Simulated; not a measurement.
Timings for C3H9Bi: PBE, PBE0 and more

C3H9Bi has 13 atoms, and is taken here with a charge of +1 and with spin multiplicity 2. A run at the PBE0-D4/def2-TZVP level (197 basis functions) took 5.0 s, on 4 threads of an Arm Neoverse V2, building on an earlier run. Every run below took under ten seconds.

Neighbour distances: C–Bi 2.31 Å, C–C 1.52 Å, Bi–H 1.80 Å, C–H 1.10 to 1.11 Å. Single points, computed with an electronic-structure code. Settings: def2-TZVP (197 functions); unrestricted; no search from other starts; core potential; started from an earlier run. Each run used 4 threads of an Arm Neoverse V2.

Method     Energy (hartree)  Wall time
PBE-D4     −333.93345        3.1 s
r²SCAN-D4  −334.09684        7.0 s
PBE0-D4    −333.92710        5.0 s

No ratio to PBE-D4 is drawn for r²SCAN-D4 or PBE0-D4, because of a start from an earlier run.

The PBE0-D4 run was launched with:
    dft run in.yaml --threads 4 --pin off --events-out ev --progress --plain --max-ram 3916MiB

Each time is the wall time of a single run on a host shared with other jobs, which makes it rough. The program was a development build of December 2026, and later builds may differ in speed. Results belong to these settings; their convergence is not shown here.
